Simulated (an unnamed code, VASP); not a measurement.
# What HSE06 cost for TlGeI2

The system is a crystal of composition TlGeI2. A run at the HSE06 level (8 atoms, 2×2×2 k mesh) took 30 min in VASP, with 1 MPI rank on an Intel Xeon Platinum 8375C (Ice Lake).

Starting cell: 8 atoms, space group I4/mcm, edges of 7.044 Å, angles of 107.3°, 107.3° and 114°, 33.47 Å³ per atom. Relaxation of the atoms, run with the unnamed code. Further output: DOS, Bader charges, populations and fields on a grid. Settings: plane waves to 420 eV with PAW; a 6×6×6 k mesh; no spin polarisation; started from an earlier run; LDA. Result: no gap.

Another cell: 8 atoms, space group I4/mcm, edges of 7.045 Å, angles of 107.3°, 107.3° and 114°, 33.48 Å³ per atom. Single point with forces and stress, computed with VASP 6.6.1. Settings: plane waves to 410 eV with PAW (Ge_d, I, Tl_d); a 2×2×2 k mesh; no spin polarisation. HSE06 took 30 min with 1 MPI rank on an Intel Xeon Platinum 8375C (Ice Lake). Result: no gap, pressure 5.2 GPa, largest force 2.353 eV/Å.

The forces show that the atoms are well away from equilibrium. The time of HSE06 includes a first step with PBE, which took 35 s.

Each step of the HSE06 run was launched with `mpirun -np 1 vasp_std > vasp.out`.

Times are wall-clock times, each measured once on a host shared with other jobs, which makes it rough. The 2×2×2 mesh is coarse, and a denser one would cost more. The results hold for the settings shown, and need not be converged.
